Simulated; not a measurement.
# Timings for GeN2H5F2: r²SCAN and PBE0

GeN2H5F2 (SMILES [NH2][Ge]([NH3+])([F])[F]) has 10 atoms, and is taken here with a charge of +1 and with spin multiplicity 3, which need not be its ground state. A run at the PBE0/def2-TZVPD level (253 basis functions) finished in 17 s, on 2 threads of an Arm Neoverse V2. Every run below took under a minute.

Neighbour distances: Ge–F 1.72 Å, Ge–N 1.78 to 2.01 Å, N–H 1.03 to 1.04 Å. Single point, run with an electronic-structure code. Settings: def2-TZVPD (253 functions); unrestricted. PBE0 took 17 s on 2 threads of an Arm Neoverse V2. Result: energy −2388.41529 hartree.

Another geometry was used too. Neighbour distances: Ge–F 1.69 Å, Ge–N 1.76 to 2.03 Å, N–H 1.02 to 1.03 Å. Single point, run with an electronic-structure code. Settings: def2-SVP (113 functions); unrestricted; no search from other starts. r²SCAN-D4 took 5.1 s on 2 threads of an Arm Neoverse V2. Result: energy −2388.18606 hartree.

The PBE0/def2-TZVPD run was launched with `dft run input.yaml --threads 2 --pin off --max-ram 4350MiB --events-out events.jsonl --progress --plain --runs-dir runs`.

Times are wall-clock times, each measured once on a shared host, where other jobs can slow it. The program was a development build of December 2026, and later builds may differ in speed. Unless noted, its times include a search for a lower state from other starts. The results hold for the settings shown, and need not be converged.
